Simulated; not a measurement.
# What r²SCAN and CCSD(T) cost for C6H7GeN

C6H7GeN (SMILES C#Cc1c[c]([GeH3])c[nH]1) has 15 atoms, and is taken here as neutral and with spin multiplicity 1. A run at the CCSD(T)/def2-SVP level (165 basis functions) took 3.1 min, on 2 threads of an Intel Xeon at 2.5 GHz (Skylake/Cascade Lake). Every run below took under five minutes.

Neighbour distances include: Ge–C 1.94 Å, C–N 1.36 to 1.38 Å, C–C 1.22 to 1.43 Å, Ge–H 1.54 Å. Single points, run with an electronic-structure code. Each one ran with 2 threads of an Intel Xeon at 2.5 GHz (Skylake/Cascade Lake).

| Method | Basis | Energy (hartree) | Correlation energy (hartree) | Wall time | Notes |
| --- | --- | --- | --- | --- | --- |
| MP2 | def2-TZVPP (363 functions) | −2362.51794 | −1.39976 | 51 s | 16 frozen orbitals |
| CCSD(T) | def2-SVP (165 functions) | −2361.80173 | −1.26059 | 3.1 min | 16 frozen orbitals |

No ratio is drawn from the two times, since the runs differ in settings.

Another geometry was used too. Neighbour distances include: Ge–C 1.93 Å, C–N 1.35 to 1.37 Å, C–C 1.20 to 1.41 Å, Ge–H 1.49 to 1.50 Å. Single point, computed with an electronic-structure code. Settings: def2-SVP (165 functions); no search from other starts. r²SCAN-D4 took 8.7 s on 2 threads of an Intel Xeon at 2.5 GHz (Skylake/Cascade Lake). Result: energy −2363.87818 hartree, HOMO–LUMO gap 4.39 eV.

The CCSD(T)/def2-SVP run was launched with `dft run input.yaml --threads 2 --pin off --max-ram 5220MiB --events-out events.jsonl --progress --plain --runs-dir runs`.

Each time is the wall time of a single run on a host shared with other jobs, which makes it rough. The program was a development build of December 2026, and later builds may differ in speed. Unless noted, its times include a search for a lower state from other starts. The results hold for the settings shown, and need not be converged.
